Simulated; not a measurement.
# Timings for C4H6BCl2N: r²SCAN, CCSD(T) and more

C4H6BCl2N (SMILES Cl[B-]1(Cl)CC=CC=[NH+]1) has 14 atoms, and is taken here as neutral and with spin multiplicity 1. A run at the CCSD(T)/def2-SVP level (150 basis functions) needed 38 s, on 4 threads of an Arm Neoverse V1. Every run below took under a minute.

Neighbour distances include: B–Cl 1.85 to 1.86 Å, C–N 1.29 Å, C–C 1.35 to 1.48 Å, B–N 1.57 Å. Single points, computed with an electronic-structure code. Each run used 4 threads of an Arm Neoverse V1.

| Method | Basis | Energy (hartree) | Correlation energy (hartree) | Wall time | Notes |
| --- | --- | --- | --- | --- | --- |
| MP2 | def2-TZVPP (354 functions) | −1154.63080 | −1.32793 | 14 s | 16 frozen orbitals |
| CCSD(T) | def2-SVP (150 functions) | −1153.88721 | −1.15100 | 38 s | 16 frozen orbitals |

No ratio is drawn from the two times, since the runs differ in settings.

Another geometry was used too. Neighbour distances include: B–Cl 1.84 to 1.86 Å, C–N 1.29 Å, C–C 1.35 to 1.47 Å, B–N 1.54 Å. Single point, computed with an electronic-structure code. Settings: def2-SVP (150 functions); no search from other starts. r²SCAN-D4 took 2.1 s on 4 threads of an Arm Neoverse V1. Result: energy −1155.48853 hartree.

The CCSD(T)/def2-SVP run was launched with `dft run input.yaml --threads 4 --pin off --max-ram 7830MiB --events-out events.jsonl --progress --plain --runs-dir runs`.

Times are wall-clock times, each measured once on a host shared with other jobs, which makes it rough. The program was a development build of December 2026, and later builds may differ in speed. Unless noted, its times include a search for a lower state from other starts. Results belong to these settings; their convergence is not shown here.
